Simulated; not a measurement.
# The cost of calculations on CHGeNaSi

CHGeNaSi (SMILES [Na][Si]1=[Ge]=[CH]1) has 5 atoms, and is taken here as neutral and with spin multiplicity 1. A run at the r²SCAN-D4/def2-SVP level (84 basis functions) needed 2.8 s, on 2 threads of an Intel Xeon at 2.5 GHz (Skylake/Cascade Lake). Every run below took under ten seconds.

Neighbour distances include: Ge–Si 2.39 Å, Ge–C 1.86 Å, Na–Si 2.71 Å, Si–C 1.83 Å. Single points, run with an electronic-structure code. Each run used 2 threads of an Intel Xeon at 2.5 GHz (Skylake/Cascade Lake).

| Method | Basis | Energy (hartree) | Wall time | Notes |
| --- | --- | --- | --- | --- |
| r²SCAN-D4 | def2-SVP (84 functions) | −2566.91914 | 2.8 s | no search from other starts |
| HF | STO-3G (42 functions) | −2535.03764 | 0.58 s |  |

No ratio is drawn from the two times, since the runs differ in settings.

The r²SCAN-D4/def2-SVP run was launched with `dft run input.yaml --threads 2 --pin off --max-ram 4350MiB --events-out events.jsonl --progress --plain --runs-dir runs`.

Times are wall-clock times, each measured once on a host shared with other jobs, which makes it rough. The times of the program are those of a development build of December 2026. Unless noted, its times include a search for a lower state from other starts. Results belong to these settings; their convergence is not shown here.
